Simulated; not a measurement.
# CH4AlBrO at 2 levels of theory: results, times and hardware

CH4AlBrO has 8 atoms, and is taken here with a charge of +1 and with spin multiplicity 2. A run at the ωB97X/def2-TZVPD level (213 basis functions) finished in 57 s, on 4 threads of an Arm Neoverse V1.

Neighbour distances include: Al–Br 2.44 Å, Al–C 2.01 Å, C–O 1.31 Å, Al–H 1.58 Å. Single points with forces, run with an electronic-structure code. Settings: unrestricted. Each one ran with 4 threads of an Arm Neoverse V1.
- B3LYP5 (cc-pVDZ, 93 functions): 15 s; energy −2931.72730 hartree
- ωB97X (def2-TZVPD, 213 functions): 57 s; energy −2931.98724 hartree

No ratio is drawn from the two times, since the runs differ in settings.

The ωB97X/def2-TZVPD run was launched with `dft run in.yaml --threads 4 --pin off --events-out ev --progress --plain --max-ram 10444MiB`.

Each time is the wall time of a single run on a host shared with other jobs, which makes it rough. The program was a development build of December 2026, and later builds may differ in speed. Unless noted, its times include a search for a lower state from other starts. Results belong to these settings; their convergence is not shown here.
